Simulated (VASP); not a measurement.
The cost of calculations on Ti8H2O17

The system is a slab of composition Ti8H2O17. A run at the r²SCAN level (27 atoms, 6×3×1 k mesh) finished in 95 min in VASP, with 1 MPI rank on an AMD EPYC (Zen 5).

Cell: 27 atoms, edges of 6.497, 5.916 and 16.232 Å, angles of 90°. Single point with forces, stress and fields on a grid, computed with VASP 6.6.1. Settings: plane waves to 520 eV with PAW (H, O, Ti_sv); a 2×2×1 k mesh; no spin polarisation. PBEsol took 7.5 min with 1 MPI rank on an Intel Xeon 6975P-C (Granite Rapids). Result: gap 0.02 eV, largest force 4.006 eV/Å.

The forces show that the atoms are well away from equilibrium.

Another structure of this composition: 27 atoms, edges of 2.959, 6.497 and 28.279 Å, angles of 90°. Single point with forces and stress, computed with VASP 6.6.1. Settings: plane waves to 580 eV with PAW (H, O, Ti_sv); a 6×3×1 k mesh; no spin polarisation. r²SCAN took 95 min with 1 MPI rank on an AMD EPYC (Zen 5). Result: gap 1.56 eV, largest force 3.782 eV/Å.

The forces show that the atoms are well away from equilibrium. The time of r²SCAN includes a first step with PBE, which took 26 min.

Each step of the r²SCAN run was launched with:
    mpirun -np 1 vasp_std > vasp.out

Times are wall-clock times, each measured once on a host shared with other jobs, which makes it rough. Gaps lie between the cell's highest filled and lowest empty level on the k mesh. Results belong to these settings; their convergence is not shown here.
